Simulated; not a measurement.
Timings for C2H5BrOSi: LDA, CCSD(T) and more

C2H5BrOSi (SMILES C=C[SiH](O)Br) has 10 atoms, and is taken here as neutral and with spin multiplicity 1. A run at the CCSD(T)/def2-TZVPP level (253 basis functions) took 4.3 min, on 4 threads of an Arm Neoverse V1. Every run below took under five minutes.

Neighbour distances include: Si–Br 2.23 Å, Si–O 1.64 Å, Si–C 1.85 Å, C–C 1.33 Å. Single points, computed with an electronic-structure code. Each run used 4 threads of an Arm Neoverse V1.

Method     Basis                       Energy (hartree)  Correlation energy (hartree)  HOMO–LUMO gap (eV)  Dipole (D)  Wall time  Notes
LDA        def2-TZVPP (253 functions)  −3012.24919       –                             4.94                –           1.6 s
revPBE-D4  def2-TZVPP (253 functions)  −3017.94012       –                             5.09                –           2.5 s
B97M-V     def2-TZVPP (253 functions)  −3017.69329       –                             5.68                –           10 s
r²SCAN-D4  def2-TZVPP (253 functions)  −3018.12675       –                             5.56                2.05        5.5 s      also forces
BHLYP-D4   def2-TZVPP (253 functions)  −3018.17013       –                             9.41                –           4.4 s
HSE06-D4   def2-TZVPP (253 functions)  −3017.64843       –                             6.51                –           4.5 s
PBE0-D4    def2-TZVPP (253 functions)  −3017.65902       –                             7.29                –           4.3 s
PBE-QIDH   def2-TZVPP (253 functions)  −3017.23837       –                             –                   –           7.5 s      17 frozen orbitals
MP2        def2-TZVPD (259 functions)  −3016.20741       −1.18192                      –                   –           27 s       no frozen orbitals
RPA@PBE    def2-TZVPP (253 functions)  −3016.48173       −1.51642                      –                   –           7.0 s      17 frozen orbitals
CCSD(T)    def2-TZVPP (253 functions)  −3016.05426       −1.02734                      –                   –           4.3 min    17 frozen orbitals

With matching settings and hardware, PBE-QIDH/def2-TZVPP took about 4.8 times as long as LDA/def2-TZVPP, RPA@PBE/def2-TZVPP about 4.5 times and CCSD(T)/def2-TZVPP about 170 times. No ratio to LDA/def2-TZVPP is drawn for r²SCAN-D4/def2-TZVPP or MP2/def2-TZVPD, since the runs differ in settings.

The CCSD(T)/def2-TZVPP run was launched with:
    dft run in.yaml --threads 4 --pin off --events-out ev --progress --plain --max-ram 10444MiB

Each time is the wall time of a single run on a host shared with other jobs, which makes it rough. The times of the program are those of a development build of December 2026. Unless noted, its times include a search for a lower state from other starts. The results hold for the settings shown, and need not be converged.
